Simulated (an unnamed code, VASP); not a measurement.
# NbS2Br2 at 2 levels of theory: results, times and hardware

The system is a crystal of composition NbS2Br2. A relaxation of cell and atoms at the r²SCAN+rVV10 level (10 atoms, 6×6×6 k mesh) needed 4.1 h in VASP, with 1 MPI rank on an Intel Xeon (Emerald Rapids).

Starting cell: 10 atoms, space group I4/mcm, edges of 6.698 Å, angles of 101.8°, 101.8° and 126.3°, 21.61 Å³ per atom. Relaxation of cell and atoms, run with VASP 6.6.1. Settings: plane waves to 550 eV with PAW (Br, Nb_sv, S); a 6×6×6 k mesh; no spin polarisation. r²SCAN+rVV10 took 4.1 h with 1 MPI rank on an Intel Xeon (Emerald Rapids). Result: relaxed volume 22.60 Å³/atom, no gap.

The time of r²SCAN+rVV10 includes a first relaxation with PBE, which took 53 min.

Starting cell: 10 atoms, space group I4/mcm, edges of 7.042 Å, angles of 115.8°, 115.8° and 97.5°, 26.03 Å³ per atom. Relaxation of cell and atoms, run with the unnamed code. Settings: plane waves to 420 eV with PAW; a 4×4×4 k mesh; no spin polarisation; PBEsol. Result: relaxed volume 21.61 Å³/atom, no gap.

Each step of the r²SCAN+rVV10 run was launched with `mpirun -np 1 vasp_std > vasp.out`.

Each time is the wall time of a single run on a host shared with other jobs, which makes it rough. The unnamed code was a development build of December 2026. Results belong to these settings; their convergence is not shown here.
